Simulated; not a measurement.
# BaCd3S4 at 2 levels of theory: results, times and hardware

The system is a crystal of composition BaCd3S4. A run at the r²SCAN level (8 atoms, 8×8×8 k mesh) needed 47 s, on 2 threads of an Arm Neoverse V1. Every run below took under a minute.

Cell: 8 atoms, space group R-3m, edges of 13.241 Å, angles of 17.5°, 22.96 Å³ per atom. Single points with forces, stress and bands on a path, run with an electronic-structure code. Settings: an 8×8×8 k mesh; no spin polarisation. Each run used 2 threads of an Arm Neoverse V1.

| Method | Basis | Gap (eV) | Pressure (GPa) | Largest force (eV/Å) | Wall time |
| --- | --- | --- | --- | --- | --- |
| PBE | PAW, 420 eV | 1.08 | 1.1 | 0.095 | 21 s |
| r²SCAN | PAW, 500 eV | 1.54 | 0.0 | 0.002 | 47 s |

No ratio is drawn from the two times, since the runs differ in settings.

The r²SCAN run was launched with `dft run input.yaml --threads 2 --pin off --max-ram 3686MiB --backend cpu --events-out ev --progress --plain --runs-dir out`.

Each time is the wall time of a single run on a shared host, where other jobs can slow it. The program was a development build of December 2026, and later builds may differ in speed. Gaps are read on the k mesh, which can miss the band edges. The results hold for the settings shown, and need not be converged.
